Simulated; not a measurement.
What PBE and CCSD(T) cost for BSnH4F

BSnH4F has 7 atoms, and is taken here as neutral and with spin multiplicity 1. A run at the CCSD(T)/def2-TZVPP level (168 basis functions) took 55 s, on 2 threads of an Arm Neoverse V2.

Neighbour distances: B–Sn 2.27 Å, B–F 1.32 Å, Sn–H 1.71 Å, B–H 1.20 Å. Single points, run with an electronic-structure code. Settings: def2-TZVPP (168 functions); core potential. Each run used 2 threads of an Arm Neoverse V2.

Method     Energy (hartree)  Correlation energy (hartree)  HOMO–LUMO gap (eV)  Wall time  Notes
PBE-D4     −341.30633        –                             –                   1.6 s
r²SCAN-D4  −341.47370        –                             –                   3.3 s
B3LYP-D4   −341.54612        –                             –                   2.2 s
PBE0-D4    −341.32678        –                             5.97                2.3 s
ωB97M-V    −341.35628        –                             –                   8.0 s
CCSD(T)    −340.59321        −0.72721                      –                   55 s       6 frozen orbitals

On like hardware and at like settings, r²SCAN-D4 took about 2.0 times as long as PBE-D4, ωB97M-V about 5.0 times and CCSD(T) about 34 times.

The CCSD(T) run was launched with:
    dft run in.yaml --threads 2 --pin off --events-out ev --progress --plain --max-ram 4352MiB

Times are wall-clock times, each measured once on a shared host, where other jobs can slow it. The program was a development build of December 2026, and later builds may differ in speed. Unless noted, its times include a search for a lower state from other starts. Results belong to these settings; their convergence is not shown here.
